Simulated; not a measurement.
# How long does PBE0 take for CH8GaN?

CH8GaN (SMILES [CH3][GaH2-][NH3+]) has 11 atoms, and is taken here as neutral and with spin multiplicity 3, which need not be its ground state. A run at the PBE0/def2-TZVPD level (200 basis functions) finished in 2.9 min, on 2 threads of an AMD EPYC (Zen 3). Every run below took under five minutes.

Neighbour distances include: Ga–N 2.16 Å, Ga–C 1.99 Å, Ga–H 1.59 Å, N–H 1.02 Å. Single point, computed with an electronic-structure code. Settings: def2-TZVPD (200 functions); unrestricted. PBE0 took 2.9 min on 2 threads of an AMD EPYC (Zen 3). Result: energy −2021.98524 hartree.

Another geometry was used too. Neighbour distances include: Ga–N 2.17 Å, Ga–C 2.01 Å, Ga–H 1.55 Å, N–H 1.02 Å. Single point, run with an electronic-structure code. Settings: def2-SVP (100 functions); unrestricted; no search from other starts. r²SCAN-D4 took 12 s on 2 threads of an AMD EPYC (Zen 3). Result: energy −2021.91895 hartree.

The PBE0/def2-TZVPD run was launched with `dft run input.yaml --threads 2 --pin off --max-ram 4350MiB --events-out events.jsonl --progress --plain --runs-dir runs`.

Each time is the wall time of a single run on a host shared with other jobs, which makes it rough. The program was a development build of December 2026, and later builds may differ in speed. Unless noted, its times include a search for a lower state from other starts. The results hold for the settings shown, and need not be converged.
